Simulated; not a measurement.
# CHGaOZn: results and run times by method

CHGaOZn (SMILES [C]1[O][Zn][GaH]1) has 5 atoms, and is taken here as neutral and with spin multiplicity 1. A run at the r²SCAN-D4/def2-SVP level (96 basis functions) finished in 1.4 s, on 2 threads of an AMD EPYC 7R43 (Zen 3). Every run below took under ten seconds.

Neighbour distances include: Zn–Ga 2.67 Å, Zn–O 2.28 Å, Ga–C 2.37 Å, C–O 1.17 Å. Single points, computed with an electronic-structure code. Hardware for each run: 2 threads of an AMD EPYC 7R43 (Zen 3).
- r²SCAN-D4 (def2-SVP, 96 functions; no search from other starts): 1.4 s; energy −3817.41414 hartree
- HF (STO-3G, 47 functions): 3.3 s; energy −3769.79123 hartree

No cost ratio is given, since the runs differ in settings.

The r²SCAN-D4/def2-SVP run was launched with `dft run input.yaml --threads 2 --pin off --max-ram 4350MiB --events-out events.jsonl --progress --plain --runs-dir runs`.

Each time is the wall time of a single run on a host shared with other jobs, which makes it rough. The program was a development build of December 2026, and later builds may differ in speed. Unless noted, its times include a search for a lower state from other starts. The results hold for the settings shown, and need not be converged.
